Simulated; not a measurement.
# C4H3F2N: results and run times by method

C4H3F2N (SMILES Fc1c[nH]c(F)c1) has 10 atoms, and is taken here as neutral and with spin multiplicity 1. A run at the CCSD(T)/def2-SVP level (113 basis functions) took 12 s, on 2 threads of an Intel Xeon Platinum 8375C (Ice Lake).

Neighbour distances include: C–F 1.32 Å, C–N 1.35 to 1.38 Å, C–C 1.37 to 1.42 Å, N–H 1.01 Å. Single points, computed with an electronic-structure code. Hardware for each run: 2 threads of an Intel Xeon Platinum 8375C (Ice Lake).

| Method | Basis | Energy (hartree) | Correlation energy (hartree) | HOMO–LUMO gap (eV) | Dipole (D) | Wall time | Notes |
| --- | --- | --- | --- | --- | --- | --- | --- |
| PBE0 | def2-SVPD (170 functions) | −407.92971 | – | 6.99 | 2.48 | 4.2 s | also forces |
| MP2 | def2-TZVPP (259 functions) | −407.98694 | −1.31798 | – | – | 6.0 s | 7 frozen orbitals |
| CCSD(T) | def2-SVP (113 functions) | −407.29099 | −1.10346 | – | – | 12 s | 7 frozen orbitals |

No ratio to PBE0/def2-SVPD is drawn for MP2/def2-TZVPP or CCSD(T)/def2-SVP, since the runs differ in settings.

Another geometry was used too. Neighbour distances include: C–F 1.33 to 1.34 Å, C–N 1.35 to 1.37 Å, C–C 1.36 to 1.41 Å, N–H 1.01 Å. Single point, run with an electronic-structure code. Settings: def2-SVP (113 functions); no search from other starts. r²SCAN-D4 took 1.5 s on 2 threads of an Intel Xeon Platinum 8375C (Ice Lake). Result: energy −408.12586 hartree, HOMO–LUMO gap 5.59 eV.

The CCSD(T)/def2-SVP run was launched with `dft run input.yaml --threads 2 --pin off --max-ram 5220MiB --events-out events.jsonl --progress --plain --runs-dir runs`.

Times are wall-clock times, each measured once on a shared host, where other jobs can slow it. The program was a development build of December 2026, and later builds may differ in speed. Unless noted, its times include a search for a lower state from other starts. The results hold for the settings shown, and need not be converged.
